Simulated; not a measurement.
# C2H4OSi: results and run times by method

C2H4OSi has 8 atoms, and is taken here as neutral and with spin multiplicity 1. A run at the CCSD(T)/def2-TZVPP level (191 basis functions) needed 58 s, on 2 threads of an Arm Neoverse V2. Every run below took under a minute.

Neighbour distances: Si–O 1.62 Å, Si–C 1.66 Å, C–O 1.42 Å, C–H 1.08 to 1.09 Å. Single points, run with an electronic-structure code. Settings: def2-TZVPP (191 functions). Hardware for each run: 2 threads of an Arm Neoverse V2.
- PBE-D4: 2.1 s; energy −442.95217 hartree
- r²SCAN-D4: 4.6 s; energy −443.16568 hartree
- B3LYP-D4: 2.9 s; energy −443.31231 hartree
- PBE0-D4: 3.0 s; energy −442.97628 hartree, HOMO–LUMO gap 3.21 eV
- ωB97M-V: 9.5 s; energy −443.19410 hartree
- CCSD(T) (8 frozen orbitals): 58 s; energy −442.53746 hartree, correlation energy −0.74551 hartree

With matching settings and hardware, r²SCAN-D4 took about 2.2 times as long as PBE-D4, ωB97M-V about 4.5 times and CCSD(T) about 27 times.

The CCSD(T) run was launched with `dft run in.yaml --threads 2 --pin off --events-out ev --progress --plain --max-ram 4352MiB`.

Each time is the wall time of a single run on a host shared with other jobs, which makes it rough. The program was a development build of December 2026, and later builds may differ in speed. Unless noted, its times include a search for a lower state from other starts. The results hold for the settings shown, and need not be converged.
